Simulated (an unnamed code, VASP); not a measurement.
# Ga2N2 at 3 levels of theory: results, times and hardware

The system is an interface cell of composition Ga2N2, run at the HSE06 level (4 atoms, 4×4×2 k mesh) in the unnamed code, on one NVIDIA GB300 GPU and 8 threads of an Arm Neoverse V2.

Cell: 4 atoms, edges of 3.096, 3.096 and 4.623 Å, angles of 90°. Single points with forces, populations and analysis of states, run with the unnamed code. Settings: a 4×4×2 k mesh; no spin polarisation. Hardware for each run: one NVIDIA GB300 GPU and 8 threads of an Arm Neoverse V2.
- r²SCAN (plane waves to 500 eV with PAW): gap 2.23 eV
- HSE06 (plane waves to 420 eV with PAW): gap 3.11 eV

Another structure of this composition: 4 atoms, edges of 3.181, 4.498 and 3.181 Å, angles of 90°. Single points with forces and stress, run with VASP 6.6.1. Settings: no spin polarisation. Each run used 1 MPI rank on an Intel Xeon.
- PBEsol (plane waves to 520 eV with PAW (Ga_d, N); 6×4×6 mesh): 18 s; gap 1.72 eV
- r²SCAN (plane waves to 580 eV with PAW (Ga_d, N); 4×3×4 mesh; also fields on a grid): 50 s; gap 2.15 eV
- HSE06 (plane waves to 520 eV with PAW (Ga_d, N); 4×3×4 mesh): 17 min; gap 3.02 eV

No ratio to PBEsol is drawn for r²SCAN or HSE06, since the runs differ in settings. The times of r²SCAN and HSE06 include a first step with PBE, which took 11 s and 7.9 s.

Each step of the HSE06 (VASP) run was launched with `mpirun -np 1 vasp_std > vasp.out`.

Times are wall-clock times, each measured once on a shared host, where other jobs can slow it. Other jobs may have used the GPU too. Gaps lie between the cell's highest filled and lowest empty level on the k mesh. Results belong to these settings; their convergence is not shown here.
